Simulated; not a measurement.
# The cost of calculations on C3H8AlBr

C3H8AlBr (SMILES C[CH]1[Br+][AlH-]1[CH3]) has 13 atoms, and is taken here as neutral and with spin multiplicity 1. A run at the CCSD(T)/def2-SVP level (132 basis functions) needed 42 s, on 2 threads of an Intel Xeon at 2.5 GHz (Skylake/Cascade Lake). Every run below took under a minute.

Neighbour distances include: Al–Br 2.66 Å, C–Br 2.10 Å, Al–C 1.96 to 1.99 Å, C–C 1.51 Å. Single points, computed with an electronic-structure code. Each run used 2 threads of an Intel Xeon at 2.5 GHz (Skylake/Cascade Lake).

| Method | Basis | Energy (hartree) | Correlation energy (hartree) | Wall time | Notes |
| --- | --- | --- | --- | --- | --- |
| MP2 | def2-TZVPP (295 functions) | −2933.53944 | −0.88550 | 23 s | 17 frozen orbitals |
| CCSD(T) | def2-SVP (132 functions) | −2932.93002 | −0.80614 | 42 s | 17 frozen orbitals |

No ratio is drawn from the two times, since the runs differ in settings.

Another geometry was used too. Neighbour distances include: Al–Br 2.48 Å, C–Br 2.10 Å, Al–C 1.98 to 2.03 Å, C–C 1.51 Å. Single point, computed with an electronic-structure code. Settings: def2-SVP (132 functions); no search from other starts. r²SCAN-D4 took 5.4 s on 2 threads of an Intel Xeon at 2.5 GHz (Skylake/Cascade Lake). Result: energy −2935.13776 hartree, HOMO–LUMO gap 4.91 eV.

The CCSD(T)/def2-SVP run was launched with `dft run input.yaml --threads 2 --pin off --max-ram 5220MiB --events-out events.jsonl --progress --plain --runs-dir runs`.

Times are wall-clock times, each measured once on a host shared with other jobs, which makes it rough. The times of the program are those of a development build of December 2026. Unless noted, its times include a search for a lower state from other starts. The results hold for the settings shown, and need not be converged.
